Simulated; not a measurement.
# What PBE and CCSD(T) cost for Al2H8O7

Al2H8O7 has 17 atoms, and is taken here as neutral and with spin multiplicity 1. A run at the CCSD(T)/def2-SVP level (174 basis functions) finished in 83 s, on 4 threads of an Arm Neoverse V2, building on an earlier run. Every run below took under five minutes.

Neighbour distances: Al–Al 2.88 Å, Al–O 1.73 to 2.08 Å, O–H 0.97 to 0.99 Å. Single points, computed with an electronic-structure code. Settings: no search from other starts. Each one ran with 4 threads of an Arm Neoverse V2.

| Method | Basis | Energy (hartree) | Correlation energy (hartree) | HOMO–LUMO gap (eV) | Wall time | Notes |
| --- | --- | --- | --- | --- | --- | --- |
| PBE-D3(BJ) | cc-pVDZ (174 functions) | −1015.85766 | – | – | 2.0 s |  |
| r²SCAN-D4 | def2-TZVP (339 functions) | −1016.66777 | – | 6.38 | 7.5 s | started from an earlier run |
| HF | STO-3G (61 functions) | −999.91706 | – | 18.83 | 0.25 s |  |
| LC-ωPBE | def2-TZVP (339 functions) | −1016.50030 | – | 13.07 | 5.5 s | started from an earlier run |
| PBE0-D4 | def2-TZVP (339 functions) | −1016.17791 | – | 7.99 | 7.0 s | started from an earlier run |
| ωB97X-V | def2-TZVP (339 functions) | −1016.70181 | – | 12.44 | 17 s | started from an earlier run |
| MP2 | def2-TZVP (339 functions) | −1015.11357 | −1.86117 | – | 8.0 s | 17 frozen orbitals; started from an earlier run |
| RPA@PBE | def2-TZVP (339 functions) | −1015.95926 | −2.81354 | – | 13 s | 17 frozen orbitals; started from an earlier run |
| CCSD(T) | def2-SVP (174 functions) | −1013.96080 | −1.53786 | – | 83 s | 17 frozen orbitals; started from an earlier run |

No ratio to PBE-D3(BJ)/cc-pVDZ is drawn for the higher levels, since the runs differ in settings.

The CCSD(T)/def2-SVP run was launched with `dft run in.yaml --threads 4 --pin off --events-out ev --progress --plain --max-ram 4787MiB`.

Each time is the wall time of a single run on a host shared with other jobs, which makes it rough. The program was a development build of December 2026, and later builds may differ in speed. Results belong to these settings; their convergence is not shown here.
